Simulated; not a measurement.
# Cr3Ni: results and run times by method

The system is a crystal of composition Cr3Ni. A relaxation of cell and atoms at the r²SCAN level (4 atoms, 6×6×6 k mesh) finished in 72 s, on 1 thread of an Arm Neoverse V1.

Starting cell: 4 atoms, space group Fm-3m, edges of 4.073 Å, angles of 60°, 11.94 Å³ per atom. Relaxations of cell and atoms, run with an electronic-structure code. Further output: populations. Settings: spin-polarised. Hardware for each run: 1 thread of an Arm Neoverse V1.

| Method | Basis | k mesh | Relaxed volume (Å³/atom) | Gap (eV) | Net moment (μB) | Wall time |
| --- | --- | --- | --- | --- | --- | --- |
| PBE | PAW, 420 eV | 14×14×14 | 11.95 | none | 3.53 | 2.3 min |
| r²SCAN | PAW, 500 eV | 6×6×6 | 12.60 | none | 4.09 | 72 s |

No cost ratio is given, since the runs differ in settings.

The r²SCAN run was launched with `dft run input.yaml --threads 1 --pin off --max-ram 3072MiB --backend cpu --events-out ev --progress --plain --runs-dir out`.

Each time is the wall time of a single run on a host shared with other jobs, which makes it rough. The times of the program are those of a development build of December 2026. With spin, its times can include a search for a lower state. Some runs may not have reached the lowest state. The results hold for the settings shown, and need not be converged.
